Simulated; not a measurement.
# Timings for CH6AlBSi: LDA, CCSD(T) and more

CH6AlBSi (SMILES C[SiH]1[BH][AlH]1) has 10 atoms, and is taken here as neutral and with spin multiplicity 1. A run at the CCSD(T)/def2-TZVPP level (230 basis functions) needed 88 s, on 2 threads of an Arm Neoverse V1. Every run below took under five minutes.

Neighbour distances include: Al–Si 2.61 Å, Si–C 1.91 Å, B–Si 1.86 Å, Al–B 1.98 Å. Single points, computed with an electronic-structure code. Each run used 2 threads of an Arm Neoverse V1.

| Method | Basis | Energy (hartree) | Correlation energy (hartree) | HOMO–LUMO gap (eV) | Dipole (D) | Wall time | Notes |
| --- | --- | --- | --- | --- | --- | --- | --- |
| LDA | def2-TZVPP (230 functions) | −595.55462 | – | 2.72 | – | 2.1 s |  |
| BLYP-D4 | def2-TZVPP (230 functions) | −598.42262 | – | 2.74 | – | 3.8 s |  |
| B97M-V | def2-TZVPP (230 functions) | −598.33797 | – | 3.09 | – | 16 s |  |
| r²SCAN-D4 | def2-TZVPP (230 functions) | −598.35385 | – | 3.12 | 2.54 | 8.5 s | also forces |
| HSE06-D4 | def2-TZVPP (230 functions) | −598.11429 | – | 3.55 | – | 5.5 s |  |
| PBE0-D4 | def2-TZVPP (230 functions) | −598.13192 | – | 4.30 | – | 4.9 s |  |
| ωB97X-V | def2-TZVPP (230 functions) | −598.33774 | – | 8.13 | – | 14 s |  |
| B2PLYP | def2-TZVPP (230 functions) | −598.13752 | – | – | – | 9.5 s | 12 frozen orbitals |
| MP2 | def2-QZVPP (434 functions) | −597.37599 | −0.52239 | – | – | 33 s | 12 frozen orbitals |
| RPA@PBE | def2-TZVPP (230 functions) | −597.68338 | −0.89582 | – | – | 9.0 s | 12 frozen orbitals |
| CCSD(T) | def2-TZVPP (230 functions) | −597.39929 | −0.56394 | – | – | 88 s | 12 frozen orbitals |

With matching settings and hardware, B2PLYP/def2-TZVPP took about 4.5 times as long as LDA/def2-TZVPP, RPA@PBE/def2-TZVPP about 4.3 times and CCSD(T)/def2-TZVPP about 42 times. No ratio to LDA/def2-TZVPP is drawn for r²SCAN-D4/def2-TZVPP or MP2/def2-QZVPP, since the runs differ in settings.

The CCSD(T)/def2-TZVPP run was launched with `dft run in.yaml --threads 2 --pin off --events-out ev --progress --plain --max-ram 4352MiB`.

Each time is the wall time of a single run on a shared host, where other jobs can slow it. The times of the program are those of a development build of December 2026. Unless noted, its times include a search for a lower state from other starts. Results belong to these settings; their convergence is not shown here.
